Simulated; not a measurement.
# How long does CCSD(T) take for C2H4BClSi?

C2H4BClSi (SMILES [SiH3]C1=C(Cl)B1) has 9 atoms, and is taken here as neutral and with spin multiplicity 1. A run at the CCSD(T)/def2-TZVPP level (233 basis functions) finished in 3.4 min, on 2 threads of an Intel Xeon at 2.5 GHz.

Neighbour distances include: C–Cl 1.69 Å, Si–C 1.85 Å, C–C 1.35 Å, B–C 1.45 to 1.49 Å. Single points, computed with an electronic-structure code. Each one ran with 2 threads of an Intel Xeon at 2.5 GHz.

| Method | Basis | Energy (hartree) | Correlation energy (hartree) | HOMO–LUMO gap (eV) | Dipole (D) | Wall time | Notes |
| --- | --- | --- | --- | --- | --- | --- | --- |
| BLYP-D4 | def2-TZVPP (233 functions) | −853.12349 | – | 4.56 | – | 7.0 s |  |
| revPBE-D4 | def2-TZVPP (233 functions) | −853.01032 | – | 4.54 | – | 6.0 s |  |
| B97M-V | def2-TZVPP (233 functions) | −852.98443 | – | 5.13 | – | 22 s |  |
| r²SCAN-D4 | def2-TZVPP (233 functions) | −853.03899 | – | 4.98 | 0.75 | 16 s | also forces |
| HSE06-D4 | def2-TZVPP (233 functions) | −852.73866 | – | 6.00 | – | 12 s |  |
| PBE0-D4 | def2-TZVPP (233 functions) | −852.75984 | – | 6.78 | – | 11 s |  |
| r²SCANh-D4 | def2-TZVPP (233 functions) | −853.03198 | – | 5.81 | – | 15 s |  |
| PBE-QIDH | def2-TZVPP (233 functions) | −852.56391 | – | – | – | 19 s | 13 frozen orbitals |
| MP2 | def2-QZVPP (431 functions) | −851.97188 | −0.75925 | – | – | 67 s | 13 frozen orbitals |
| RPA@PBE | def2-TZVPP (233 functions) | −852.33335 | −1.20362 | – | – | 12 s | 13 frozen orbitals |
| CCSD(T) | def2-TZVPP (233 functions) | −851.97576 | −0.78903 | – | – | 3.4 min | 13 frozen orbitals |

With matching settings and hardware, PBE-QIDH/def2-TZVPP took about 2.7 times as long as BLYP-D4/def2-TZVPP, RPA@PBE/def2-TZVPP about 1.7 times and CCSD(T)/def2-TZVPP about 29 times. No ratio to BLYP-D4/def2-TZVPP is drawn for r²SCAN-D4/def2-TZVPP or MP2/def2-QZVPP, since the runs differ in settings.

The CCSD(T)/def2-TZVPP run was launched with `dft run in.yaml --threads 2 --pin off --events-out ev --progress --plain --max-ram 4352MiB`.

Each time is the wall time of a single run on a shared host, where other jobs can slow it. The times of the program are those of a development build of December 2026. Unless noted, its times include a search for a lower state from other starts. Results belong to these settings; their convergence is not shown here.
